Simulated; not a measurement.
How long does CCSD(T) take for C4H9Cl?

C4H9Cl (SMILES CCC(C)Cl) has 14 atoms, and is taken here as neutral and with spin multiplicity 3, which need not be its ground state. A run at the CCSD(T)/cc-pVDZ level (119 basis functions) finished in 6.3 min, on 1 thread of an Intel Xeon Platinum 8488C (Sapphire Rapids). Every run below took under ten minutes.

Neighbour distances: C–Cl 1.81 Å, C–C 1.51 to 1.52 Å, C–H 1.09 to 1.10 Å. Single points, computed with an electronic-structure code. Settings: cc-pVDZ (119 functions); unrestricted. Hardware for each run: 1 thread of an Intel Xeon Platinum 8488C (Sapphire Rapids).

Method     Energy (hartree)  Correlation energy (hartree)  Wall time  Notes
BLYP       −617.69079        –                             39 s
revPBE     −617.67592        –                             35 s
r²SCAN     −617.67993        –                             74 s
HF         −615.98016        –                             21 s
B3LYP      −617.82224        –                             53 s
CAM-B3LYP  −617.71198        –                             49 s
PBE0       −617.46237        –                             51 s
B2PLYP     −617.45821        –                             50 s       9 frozen orbitals
MP2        −616.68073        −0.70057                      21 s       9 frozen orbitals
CCSD(T)    −616.77530        −0.79514                      6.3 min    9 frozen orbitals

No ratio to BLYP is drawn for the higher levels, because of different settings or searches for a lower state. MP2 gives 88 % of the correlation energy of CCSD(T).

The CCSD(T) run was launched with:
    dft run job.yaml --threads 1 --pin off --max-ram 3480MiB --events-out events.jsonl --progress --plain --runs-dir runs

Times are wall-clock times, each measured once on a shared host, where other jobs can slow it. The program was a development build of December 2026, and later builds may differ in speed. Unless noted, its times include a search for a lower state from other starts. The results hold for the settings shown, and need not be converged.
